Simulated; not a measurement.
# CH4ClGeN at 11 levels of theory: results, times and hardware

CH4ClGeN (SMILES N=[C](Cl)[GeH3]) has 8 atoms, and is taken here as neutral and with spin multiplicity 1. A run at the CCSD(T)/def2-TZVPP level (208 basis functions) took 40 s, on 4 threads of an Intel Xeon Platinum 8488C (Sapphire Rapids). Every run below took under a minute.

Neighbour distances include: Ge–C 1.98 Å, C–Cl 1.76 Å, C–N 1.25 Å, Ge–H 1.53 to 1.54 Å. Single points, computed with an electronic-structure code. Hardware for each run: 4 threads of an Intel Xeon Platinum 8488C (Sapphire Rapids).

| Method | Basis | Energy (hartree) | Correlation energy (hartree) | HOMO–LUMO gap (eV) | Dipole (D) | Wall time | Notes |
| --- | --- | --- | --- | --- | --- | --- | --- |
| LDA | def2-TZVPP (208 functions) | −2627.02314 | – | 4.40 | – | 0.70 s |  |
| BLYP-D4 | def2-TZVPP (208 functions) | −2632.52373 | – | 4.52 | – | 1.1 s |  |
| B97M-V | def2-TZVPP (208 functions) | −2631.97586 | – | 5.16 | – | 3.4 s |  |
| r²SCAN-D4 | def2-TZVPP (208 functions) | −2632.39790 | – | 4.94 | 2.71 | 2.4 s | also forces |
| HSE06-D4 | def2-TZVPP (208 functions) | −2631.95586 | – | 6.11 | – | 1.9 s |  |
| PBE0-D4 | def2-TZVPP (208 functions) | −2631.96849 | – | 6.89 | – | 1.6 s |  |
| r²SCAN0-D4 | def2-TZVPP (208 functions) | −2632.35953 | – | 7.17 | – | 2.4 s |  |
| PBE-QIDH | def2-TZVPP (208 functions) | −2631.53580 | – | – | – | 3.0 s | 16 frozen orbitals |
| MP2 | def2-QZVPP (393 functions) | −2630.70884 | −1.12002 | – | – | 12 s | 16 frozen orbitals |
| RPA@PBE | def2-TZVPP (208 functions) | −2630.77266 | −1.30863 | – | – | 2.7 s | 16 frozen orbitals |
| CCSD(T) | def2-TZVPP (208 functions) | −2630.41204 | −0.88248 | – | – | 40 s | 16 frozen orbitals |

With matching settings and hardware, PBE-QIDH/def2-TZVPP took about 2.8 times as long as BLYP-D4/def2-TZVPP, RPA@PBE/def2-TZVPP about 2.5 times and CCSD(T)/def2-TZVPP about 38 times. No ratio to BLYP-D4/def2-TZVPP is drawn for r²SCAN-D4/def2-TZVPP or MP2/def2-QZVPP, since the runs differ in settings.

The CCSD(T)/def2-TZVPP run was launched with `dft run in.yaml --threads 4 --pin off --events-out ev --progress --plain --max-ram 10444MiB`.

Each time is the wall time of a single run on a host shared with other jobs, which makes it rough. The program was a development build of December 2026, and later builds may differ in speed. Unless noted, its times include a search for a lower state from other starts. Results belong to these settings; their convergence is not shown here.
